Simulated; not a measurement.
# What PBE and B3LYP cost for C3H12AlNSi

C3H12AlNSi (SMILES [CH3][Al]([CH3])[CH2][SiH2]N) has 18 atoms, and is taken here as neutral and with spin multiplicity 1. A geometry optimisation at the B3LYP/6-31G* level (122 basis functions) finished in 2.1 min, on 2 threads of an Intel Xeon Platinum 8488C (Sapphire Rapids). Every run below took under five minutes.

Neighbour distances at the start include: Si–N 1.78 Å, Si–C 1.87 Å, Al–C 1.95 to 2.03 Å, Si–H 1.47 to 1.50 Å. Geometry optimisations, computed with an electronic-structure code. Settings: 6-31G* (122 functions).

| Method | Energy (hartree) | Dipole (D) | Wall time | Hardware |
| --- | --- | --- | --- | --- |
| PBE | −707.70337 | 2.75 | 2.2 min | 2 threads, Arm Neoverse V1 |
| B3LYP | −708.29283 | 2.89 | 2.1 min | 2 threads, Intel Xeon Platinum 8488C (Sapphire Rapids) |

No ratio is drawn from the two times, since the runs differ in hardware.

The B3LYP run was launched with `dft run input.yaml --threads 2 --pin off --max-ram 3072MiB --backend cpu --events-out ev --progress --plain --runs-dir out`.

Times are wall-clock times, each measured once on a host shared with other jobs, which makes it rough. The times of the program are those of a development build of December 2026. Unless noted, its times include a search for a lower state from other starts. Results belong to these settings; their convergence is not shown here.
